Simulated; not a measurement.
# How long does r²SCAN take for SrZn2?

The system is a crystal of composition SrZn2. A run at the r²SCAN level (3 atoms, 12×12×12 k mesh) needed 55 s, on 1 thread of an Intel Xeon 6975P-C (Granite Rapids).

Cell: 3 atoms, space group P6/mmm, edges of 4.554, 4.554 and 4.281 Å, angles of 90°, 90° and 120°, 25.63 Å³ per atom. Single points with forces, stress, bands on a path, DOS, Bader charges, populations and fields on a grid, run with an electronic-structure code. Settings: a 12×12×12 k mesh; no spin polarisation. Each one ran with 1 thread of an Intel Xeon 6975P-C (Granite Rapids).
- PBE (plane waves to 420 eV with PAW): 33 s; no gap, pressure 0.0 GPa
- PBEsol (plane waves to 420 eV with PAW): 33 s; no gap, pressure −2.2 GPa
- r²SCAN (plane waves to 500 eV with PAW): 55 s; no gap, pressure −1.0 GPa

No ratio to PBE is drawn for r²SCAN, since the runs differ in settings.

Starting cell: 3 atoms, space group P6/mmm, edges of 4.471, 4.471 and 3.509 Å, angles of 90°, 90° and 120°, 20.25 Å³ per atom. Relaxation of cell and atoms, computed with an electronic-structure code. Further output: DOS, Bader charges, populations and fields on a grid. Settings: plane waves to 500 eV with PAW; a 6×6×8 k mesh; no spin polarisation; started from an earlier run. r²SCAN took 65 s on 2 threads of an Arm Neoverse V1. Result: relaxed volume 24.99 Å³/atom, no gap.

The r²SCAN (single point) run was launched with `dft run input.yaml --threads 1 --pin off --max-ram 2560MiB --backend cpu --events-out ev --progress --plain --runs-dir out`.

Each time is the wall time of a single run on a host shared with other jobs, which makes it rough. The times of the program are those of a development build of December 2026. Results belong to these settings; their convergence is not shown here.
